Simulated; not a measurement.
# What PBE and CCSD(T) cost for LiBH2Se

LiBH2Se has 5 atoms, and is taken here as neutral and with spin multiplicity 1. A run at the CCSD(T)/def2-TZVPP level (126 basis functions) needed 13 s, on 2 threads of an Arm Neoverse V1. Every run below took under a minute.

Neighbour distances include: B–Se 1.88 Å, Li–Se 2.28 Å, Li–B 2.22 Å, B–H 1.19 to 1.24 Å. Single points, computed with an electronic-structure code. Settings: def2-TZVPP (126 functions). Each one ran with 2 threads of an Arm Neoverse V1.
- PBE-D4: 1.4 s; energy −2434.76346 hartree
- r²SCAN-D4: 3.0 s; energy −2435.15881 hartree
- B3LYP-D4: 1.8 s; energy −2435.24801 hartree
- PBE0-D4: 1.6 s; energy −2434.85308 hartree, HOMO–LUMO gap 5.05 eV
- ωB97M-V: 7.0 s; energy −2435.03072 hartree
- CCSD(T) (10 frozen orbitals): 13 s; energy −2433.67043 hartree, correlation energy −0.46131 hartree

With matching settings and hardware, r²SCAN-D4 took about 2.1 times as long as PBE-D4, ωB97M-V about 5.0 times and CCSD(T) about 9.2 times.

The CCSD(T) run was launched with `dft run in.yaml --threads 2 --pin off --events-out ev --progress --plain --max-ram 4352MiB`.

Times are wall-clock times, each measured once on a shared host, where other jobs can slow it. The program was a development build of December 2026, and later builds may differ in speed. Unless noted, its times include a search for a lower state from other starts. Results belong to these settings; their convergence is not shown here.
